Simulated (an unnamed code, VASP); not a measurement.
# The cost of calculations on Ba2SrP2

The system is a crystal of composition Ba2SrP2. A relaxation of cell and atoms at the r²SCAN+rVV10 level (5 atoms, 6×6×6 k mesh) needed 2.8 min in the unnamed code, on 2 threads of an AMD EPYC 7R13 (Zen 3).

Starting cell: 5 atoms, space group R-3m, edges of 11.549 Å, angles of 22.9°, 40.91 Å³ per atom. Relaxation of cell and atoms, run with the unnamed code. Further output: fields on a grid. Settings: plane waves to 500 eV with PAW; a 6×6×6 k mesh; no spin polarisation. r²SCAN+rVV10 took 2.8 min on 2 threads of an AMD EPYC 7R13 (Zen 3). Result: relaxed volume 41.04 Å³/atom, gap 0.08 eV.

The cell is the same as at the start above. Single point with forces and stress, computed with VASP 6.6.1. Settings: plane waves to 500 eV with PAW (Ba_sv, P, Sr_sv); a 6×6×6 k mesh; no spin polarisation; PBEsol. Result: no gap, pressure 0.4 GPa, largest force 0.123 eV/Å.

The r²SCAN+rVV10 run was launched with `dft run input.yaml --threads 2 --pin off --max-ram 29491MiB --backend cpu --events-out ev --progress --plain --runs-dir out`.

Times are wall-clock times, each measured once on a shared host, where other jobs can slow it. The times of the unnamed code are those of a development build of December 2026. Gaps are read on the k mesh, which can miss the band edges. The results hold for the settings shown, and need not be converged.
